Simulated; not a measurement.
How long does CCSD(T) take for CH7NOSSi?

CH7NOSSi (SMILES NCS[SiH2]O) has 12 atoms, and is taken here as neutral and with spin multiplicity 1. A run at the CCSD(T)/def2-TZVPP level (275 basis functions) finished in 51 s, on 4 threads of an Intel Xeon 6975P-C (Granite Rapids). Every run below took under a minute.

Neighbour distances include: Si–S 2.12 Å, C–S 1.87 Å, Si–O 1.65 Å, C–N 1.42 Å. Single points, run with an electronic-structure code. Hardware for each run: 4 threads of an Intel Xeon 6975P-C (Granite Rapids).

Method        Basis                       Energy (hartree)  Correlation energy (hartree)  HOMO–LUMO gap (eV)  Dipole (D)  Wall time  Notes
LDA           def2-TZVPP (275 functions)  −856.23293        –                             5.10                –           0.85 s
BLYP-D4       def2-TZVPP (275 functions)  −860.10151        –                             5.12                –           1.2 s
B97M-V        def2-TZVPP (275 functions)  −859.93660        –                             5.78                –           4.5 s
r²SCAN-D4     def2-TZVPP (275 functions)  −860.00225        –                             5.79                1.22        2.5 s      also forces
HF            6-31++G** (140 functions)   −857.76324        –                             –                   0.99        2.8 s      also forces
CAM-B3LYP-D4  def2-TZVPP (275 functions)  −860.09818        –                             9.60                –           2.2 s
HSE06-D4      def2-TZVPP (275 functions)  −859.67580        –                             6.56                –           2.1 s
PBE0-D4       def2-TZVPP (275 functions)  −859.69901        –                             7.34                –           1.9 s
PBE-QIDH      def2-TZVPP (275 functions)  −859.49956        –                             –                   –           3.2 s      13 frozen orbitals
MP2           def2-QZVPP (521 functions)  −858.91895        −1.00275                      –                   –           14 s       13 frozen orbitals
RPA@PBE       def2-TZVPP (275 functions)  −859.35432        −1.53163                      –                   –           3.0 s      13 frozen orbitals
CCSD(T)       def2-TZVPP (275 functions)  −858.90435        −1.01709                      –                   –           51 s       13 frozen orbitals

At the same numerical settings on the same kind of machine, PBE-QIDH/def2-TZVPP took about 2.6 times as long as BLYP-D4/def2-TZVPP, RPA@PBE/def2-TZVPP about 2.4 times and CCSD(T)/def2-TZVPP about 40 times. No ratio to BLYP-D4/def2-TZVPP is drawn for r²SCAN-D4/def2-TZVPP or MP2/def2-QZVPP, since the runs differ in settings.

The CCSD(T)/def2-TZVPP run was launched with:
    dft run in.yaml --threads 4 --pin off --events-out ev --progress --plain --max-ram 10444MiB

Each time is the wall time of a single run on a shared host, where other jobs can slow it. The program was a development build of December 2026, and later builds may differ in speed. Unless noted, its times include a search for a lower state from other starts. Results belong to these settings; their convergence is not shown here.
